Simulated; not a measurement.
# Sr4Ir at 2 levels of theory: results, times and hardware

The system is a crystal of composition Sr4Ir. A run at the r²SCAN level (5 atoms, 6×6×6 k mesh) needed 1.8 min, on 1 thread of an Arm Neoverse V2.

Cell: 5 atoms, space group Pm-3m, edges of 5.992 Å, angles of 90°, 43.03 Å³ per atom. Single points with forces, stress, bands on a path, DOS, Bader charges, populations and fields on a grid, computed with an electronic-structure code. Settings: a 6×6×6 k mesh; no spin polarisation. Hardware for each run: 1 thread of an Arm Neoverse V2.
- PBE (plane waves to 420 eV with PAW): 68 s; no gap, pressure 0.0 GPa
- r²SCAN (plane waves to 500 eV with PAW): 1.8 min; no gap, pressure −0.1 GPa

No ratio is drawn from the two times, since the runs differ in settings.

The r²SCAN run was launched with `dft run input.yaml --threads 1 --pin off --max-ram 2048MiB --backend cpu --events-out ev --progress --plain --runs-dir out`.

Each time is the wall time of a single run on a shared host, where other jobs can slow it. The times of the program are those of a development build of December 2026. The results hold for the settings shown, and need not be converged.
